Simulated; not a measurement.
# How long does r²SCAN take for WF6?

The system is a crystal of composition WF6. A run at the r²SCAN level (14 atoms, 4×4×4 k mesh) took 22 s, on 1 thread of an Intel Xeon 6975P-C (Granite Rapids). Every run below took under a minute.

Cell: 14 atoms, space group P4_2/mnm, edges of 5.449, 5.449 and 9.322 Å, angles of 90°, 19.77 Å³ per atom. Single points with forces and stress, computed with an electronic-structure code. Settings: no spin polarisation. Each run used 1 thread of an Intel Xeon 6975P-C (Granite Rapids).

| Method | Basis | k mesh | Gap (eV) | Pressure (GPa) | Largest force (eV/Å) | Wall time |
| --- | --- | --- | --- | --- | --- | --- |
| PBE | PAW, 420 eV | 4×4×2 | 5.15 | 0.0 | 0.004 | 7.6 s |
| r²SCAN | PAW, 500 eV | 4×4×4 | 5.57 | −3.0 | 0.593 | 22 s |

No ratio is drawn from the two times, since the runs differ in settings.

The r²SCAN run was launched with `dft run input.yaml --threads 1 --pin off --max-ram 2560MiB --backend cpu --events-out ev --progress --plain --runs-dir out`.

Times are wall-clock times, each measured once on a shared host, where other jobs can slow it. The program was a development build of December 2026, and later builds may differ in speed. Gaps are read on the k mesh, which can miss the band edges. The results hold for the settings shown, and need not be converged.
